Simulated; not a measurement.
# What r²SCAN and ωB97 cost for CH9GeNSi

CH9GeNSi (SMILES C[SiH](N)[GeH3]) has 13 atoms, and is taken here as neutral and with spin multiplicity 3, which need not be its ground state. A run at the ωB97/6-31G level (76 basis functions) finished in 5.5 s, on 4 threads of an AMD EPYC 7B13 (Zen 3).

Neighbour distances include: Ge–Si 2.39 Å, Si–N 1.73 Å, Si–C 1.87 Å, Ge–H 1.54 Å. Single point with forces, computed with an electronic-structure code. Settings: 6-31G (76 functions); unrestricted. ωB97 took 5.5 s on 4 threads of an AMD EPYC 7B13 (Zen 3). Result: energy −2464.23800 hartree, dipole 2.35 D.

Another geometry was used too. Neighbour distances include: Ge–Si 2.36 Å, Si–N 1.73 Å, Si–C 1.90 Å, Ge–H 1.50 to 1.51 Å. Single point, run with an electronic-structure code. Settings: def2-SVP (123 functions); unrestricted; no search from other starts. r²SCAN-D4 took 2.9 s on 2 threads of an Intel Xeon 6975P-C (Granite Rapids). Result: energy −2464.08219 hartree.

The ωB97/6-31G run was launched with `dft run in.yaml --threads 4 --pin off --events-out ev --progress --plain --max-ram 10444MiB`.

Each time is the wall time of a single run on a shared host, where other jobs can slow it. The times of the program are those of a development build of December 2026. Unless noted, its times include a search for a lower state from other starts. Results belong to these settings; their convergence is not shown here.
